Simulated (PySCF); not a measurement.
# The cost of calculations on C5H12NPSi2

C5H12NPSi2 (SMILES C#CCP(C=C)N([SiH3])[SiH3]) has 21 atoms, and is taken here as neutral and with spin multiplicity 1. An NMR calculation at the PBE0/pcSseg-1 level (234 basis functions) finished in 39 s in PySCF, on 1 thread of an Arm Neoverse V2. Every run below took under a minute.

Neighbour distances include: P–N 1.75 Å, C–P 1.82 to 1.87 Å, Si–N 1.76 Å, C–C 1.21 to 1.45 Å. NMR calculations, run with PySCF 2.14.0 (with in-house routines). Settings: pcSseg-1 (234 functions); density fitting. Each one ran with 1 thread of an Arm Neoverse V2.
- PBE0 (continuum solvent, methanol): 39 s; mean C shielding 91.7 ppm, mean H shielding 26.60 ppm, HOMO–LUMO gap 5.91 eV
- WP04: 40 s; mean C shielding 83.1 ppm, mean H shielding 27.51 ppm, HOMO–LUMO gap 5.06 eV

No ratio is drawn from the two times, since the runs differ in settings.

Times are wall-clock times, each measured once on a host shared with other jobs, which makes it rough. The results hold for the settings shown, and need not be converged.
